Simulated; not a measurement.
The cost of calculations on In3Ge

The system is a crystal of composition In3Ge. A relaxation of cell and atoms at the r²SCAN level (4 atoms, 4×4×4 k mesh) took 33 s, on 1 thread of a virtual AMD Turin (Zen 5). Every run below took under a minute.

Starting cell: 4 atoms, space group Pm-3m, edges of 4.860 Å, angles of 90°, 28.70 Å³ per atom. Relaxations of cell and atoms, run with an electronic-structure code. Settings: a 4×4×4 k mesh; no spin polarisation.

Method  Basis        Relaxed volume (Å³/atom)  Gap (eV)  Wall time  Hardware
PBE     PAW, 420 eV  43.28                     none      33 s       1 thread, Arm Neoverse V1
r²SCAN  PAW, 500 eV  41.92                     none      33 s       1 thread, virtual AMD Turin (Zen 5)

No ratio is drawn from the two times, since the runs differ in hardware and settings.

The r²SCAN run was launched with:
    dft run input.yaml --threads 1 --pin off --max-ram 3072MiB --backend cpu --events-out ev --progress --plain --runs-dir out

Each time is the wall time of a single run on a shared host, where other jobs can slow it. The times of the program are those of a development build of December 2026. The results hold for the settings shown, and need not be converged.
